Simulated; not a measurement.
# How long does CCSD(T) take for C6H5FOS?

C6H5FOS (SMILES Cc1csc(C(=O)F)c1) has 14 atoms, and is taken here as neutral and with spin multiplicity 1. A run at the CCSD(T)/def2-SVP level (155 basis functions) finished in 60 s, on 4 threads of an Arm Neoverse V1.

Neighbour distances include: C–S 1.72 to 1.74 Å, C–F 1.37 Å, C–O 1.20 Å, C–C 1.39 to 1.50 Å. Single points, run with an electronic-structure code. Each one ran with 4 threads of an Arm Neoverse V1.

| Method | Basis | Energy (hartree) | Correlation energy (hartree) | Wall time | Notes |
| --- | --- | --- | --- | --- | --- |
| MP2 | def2-TZVPP (360 functions) | −803.72690 | −1.60765 | 15 s | 13 frozen orbitals |
| CCSD(T) | def2-SVP (155 functions) | −802.89087 | −1.38121 | 60 s | 13 frozen orbitals |

No ratio is drawn from the two times, since the runs differ in settings.

Another geometry was used too. Neighbour distances include: C–S 1.71 to 1.73 Å, C–F 1.38 Å, C–O 1.19 Å, C–C 1.37 to 1.49 Å. Single point, computed with an electronic-structure code. Settings: def2-SVP (155 functions); no search from other starts. r²SCAN-D4 took 2.7 s on 4 threads of an Arm Neoverse V1. Result: energy −804.25619 hartree.

The CCSD(T)/def2-SVP run was launched with `dft run input.yaml --threads 4 --pin off --max-ram 7830MiB --events-out events.jsonl --progress --plain --runs-dir runs`.

Each time is the wall time of a single run on a shared host, where other jobs can slow it. The times of the program are those of a development build of December 2026. Unless noted, its times include a search for a lower state from other starts. Results belong to these settings; their convergence is not shown here.
